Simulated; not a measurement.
# Timings for MgAlPNH2: r²SCAN, CCSD(T) and more

MgAlPNH2 (SMILES [NH+]1=[P][Mg][AlH]1) has 6 atoms, and is taken here with a charge of +1 and with spin multiplicity 1. A run at the CCSD(T)/def2-TZVP level (149 basis functions) finished in 96 s, on 1 thread of an AMD EPYC (Zen 3).

Neighbour distances include: Mg–P 2.70 Å, Mg–Al 2.54 Å, P–N 1.62 Å, Al–N 1.93 Å. Single points, run with an electronic-structure code. Each one ran with 1 thread of an AMD EPYC (Zen 3).
- r²SCAN-D4 (def2-SVP, 78 functions; no search from other starts): 7.2 s; energy −839.15011 hartree
- HF (STO-3G, 34 functions): 0.95 s; energy −827.80519 hartree

No ratio is drawn from the two times, since the runs differ in settings.

Another geometry was used too. Neighbour distances include: Mg–P 2.65 Å, Mg–Al 2.66 Å, P–N 1.64 Å, Al–N 1.98 Å. Single point, computed with an electronic-structure code. Settings: def2-TZVP (149 functions). CCSD(T) (12 frozen orbitals) took 96 s on 1 thread of an AMD EPYC (Zen 3). Result: energy −838.33980 hartree, correlation energy −0.64612 hartree.

The CCSD(T)/def2-TZVP run was launched with `dft run input.yaml --threads 1 --pin off --max-ram 2610MiB --events-out events.jsonl --progress --plain --runs-dir runs`.

Each time is the wall time of a single run on a shared host, where other jobs can slow it. The program was a development build of December 2026, and later builds may differ in speed. Unless noted, its times include a search for a lower state from other starts. Results belong to these settings; their convergence is not shown here.
